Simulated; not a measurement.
# Timings for Ge2H4Se2: PBE, CCSD(T) and more

Ge2H4Se2 has 8 atoms, and is taken here as neutral and with spin multiplicity 1. A run at the CCSD(T)/def2-SVP level (148 basis functions) finished in 11 s, on 4 threads of an Intel Xeon 6975P-C (Granite Rapids), building on an earlier run. Every run below took under a minute.

Neighbour distances: Ge–Se 2.39 Å, Ge–H 1.55 Å. Single points, run with an electronic-structure code. Settings: no search from other starts. Each one ran with 4 threads of an Intel Xeon 6975P-C (Granite Rapids).

| Method | Basis | Energy (hartree) | Correlation energy (hartree) | HOMO–LUMO gap (eV) | Wall time | Notes |
| --- | --- | --- | --- | --- | --- | --- |
| PBE-D4 | def2-TZVP (216 functions) | −8958.27552 | – | 3.34 | 1.9 s | started from an earlier run |
| revPBE-D4 | def2-TZVP (216 functions) | −8958.92380 | – | 3.40 | 2.0 s | started from an earlier run |
| r²SCAN-D4 | def2-TZVP (216 functions) | −8959.58441 | – | 3.77 | 4.5 s | started from an earlier run; also forces |
| HF | aug-cc-pVDZ (180 functions) | −8952.73095 | – | – | 4.3 s |  |
| B3LYP-D4 | def2-TZVP (216 functions) | −8959.79816 | – | 4.80 | 4.6 s | started from an earlier run |
| PBE0-D4 | def2-TZVP (216 functions) | −8958.54074 | – | 5.29 | 4.6 s | started from an earlier run |
| MP2 | def2-TZVP (216 functions) | −8953.88405 | −1.02750 | – | 6.0 s | 36 frozen orbitals; started from an earlier run |
| RPA@PBE | def2-TZVP (216 functions) | −8954.33460 | −1.57166 | – | 4.1 s | 36 frozen orbitals; started from an earlier run |
| CCSD(T) | def2-SVP (148 functions) | −8952.68462 | −0.95590 | – | 11 s | 36 frozen orbitals; started from an earlier run |

No ratio to PBE-D4/def2-TZVP is drawn for the higher levels, because of different settings or a start from an earlier run.

The CCSD(T)/def2-SVP run was launched with `dft run in.yaml --threads 4 --pin off --events-out ev --progress --plain --max-ram 8704MiB`.

Times are wall-clock times, each measured once on a host shared with other jobs, which makes it rough. The program was a development build of December 2026, and later builds may differ in speed. Results belong to these settings; their convergence is not shown here.
